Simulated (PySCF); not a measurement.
# How long does CCSD(T) take for SbNH2Cl2?

SbNH2Cl2 has 6 atoms, and is taken here as neutral and with spin multiplicity 1. A run at the CCSD(T)/def2-TZVPP level (193 basis functions) finished in 12 min in PySCF, on 2 threads of an Intel Xeon Platinum 8488C (Sapphire Rapids).

Neighbour distances: Sb–Cl 2.34 to 2.37 Å, Sb–N 2.00 Å, N–H 1.01 Å. Single points, computed with PySCF 2.14.0. Settings: def2-TZVPP (193 functions); density fitting; core potential. Each run used 2 threads of an Intel Xeon Platinum 8488C (Sapphire Rapids).

| Method | Energy (hartree) | Correlation energy (hartree) | HOMO–LUMO gap (eV) | Dipole (D) | Wall time | Notes |
| --- | --- | --- | --- | --- | --- | --- |
| PBE-D4 | −1216.32661 | – | 4.36 | 2.69 | 16 s |  |
| SVWN5 | −1212.99591 | – | 4.29 | 2.70 | 9.6 s |  |
| r²SCAN-D4 | −1216.76857 | – | 4.86 | 2.77 | 23 s |  |
| B3LYP-D4 | −1216.88425 | – | 6.02 | 2.79 | 12 s |  |
| PBE0-D4 | −1216.40762 | – | 6.50 | 2.78 | 12 s |  |
| ωB97M-V | −1216.65778 | – | 10.46 | 2.78 | 49 s |  |
| B2PLYP | −1216.25016 | – | – | – | 12 s | 15 frozen orbitals |
| MP2 | −1214.95430 | −0.93573 | – | – | 3.6 s | 15 frozen orbitals |
| CCSD(T) | −1215.01762 | −0.99905 | – | – | 12 min | 15 frozen orbitals |

With matching settings and hardware, B2PLYP took about 0.72 times as long as PBE-D4, MP2 about 0.22 times and CCSD(T) about 44 times. A ratio under one can come from fewer iterations or a quieter host. MP2 gives 94 % of the correlation energy of CCSD(T).

The CCSD(T) run was launched with `python input.py`.

Times are wall-clock times, each measured once on a shared host, where other jobs can slow it. The results hold for the settings shown, and need not be converged.
